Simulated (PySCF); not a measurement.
# C7H14GeO: results and run times by method

C7H14GeO (SMILES [GeH3][O]C1CC2(CCC2)C1) has 23 atoms, and is taken here as neutral and with spin multiplicity 1. An NMR calculation at the PBE0/pcSseg-1 level (247 basis functions) needed 57 s in PySCF, on 1 thread of an Arm Neoverse V1. Every run below took under five minutes.

Neighbour distances include: Ge–O 1.78 Å, C–O 1.39 Å, C–C 1.53 to 1.55 Å, Ge–H 1.53 to 1.54 Å. NMR calculations, computed with PySCF 2.14.0 (with in-house routines). Settings: pcSseg-1 (247 functions); density fitting. Each one ran with 1 thread of an Arm Neoverse V1.
- KT2: 79 s; mean C shielding 139.7 ppm, mean H shielding 28.35 ppm, HOMO–LUMO gap 5.49 eV
- PBE0 (also field gradients): 57 s; mean C shielding 144.0 ppm, mean H shielding 28.59 ppm, HOMO–LUMO gap 7.87 eV

No cost ratio is given, since the runs differ in settings.

Each time is the wall time of a single run on a shared host, where other jobs can slow it. Results belong to these settings; their convergence is not shown here.
